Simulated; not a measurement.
# What HF and r²SCAN cost for NH2TeO

NH2TeO (SMILES [H+].[O-][N-][TeH]) has 5 atoms, and is taken here with a charge of −1 and with spin multiplicity 1. A run at the r²SCAN-D4/def2-SVPD level (94 basis functions) finished in 4.8 s, on 1 thread of an AMD EPYC 7R43 (Zen 3). Every run below took under ten seconds.

Neighbour distances: N–Te 1.99 Å, N–O 1.28 Å, Te–H 1.66 Å. No bond of normal length joins NHTeO and H, which come within 2.28 Å. Single points, run with an electronic-structure code. Each one ran with 1 thread of an AMD EPYC 7R43 (Zen 3).
- r²SCAN-D4 (def2-SVPD, 94 functions; no search from other starts; core potential): 4.8 s; energy −399.01865 hartree
- HF (STO-3G, 39 functions): 1.3 s; energy −6675.44011 hartree

No ratio is drawn from the two times, since the runs differ in settings.

The r²SCAN-D4/def2-SVPD run was launched with `dft run input.yaml --threads 1 --pin off --max-ram 2610MiB --events-out events.jsonl --progress --plain --runs-dir runs`.

Times are wall-clock times, each measured once on a shared host, where other jobs can slow it. The times of the program are those of a development build of December 2026. Unless noted, its times include a search for a lower state from other starts. Results belong to these settings; their convergence is not shown here.
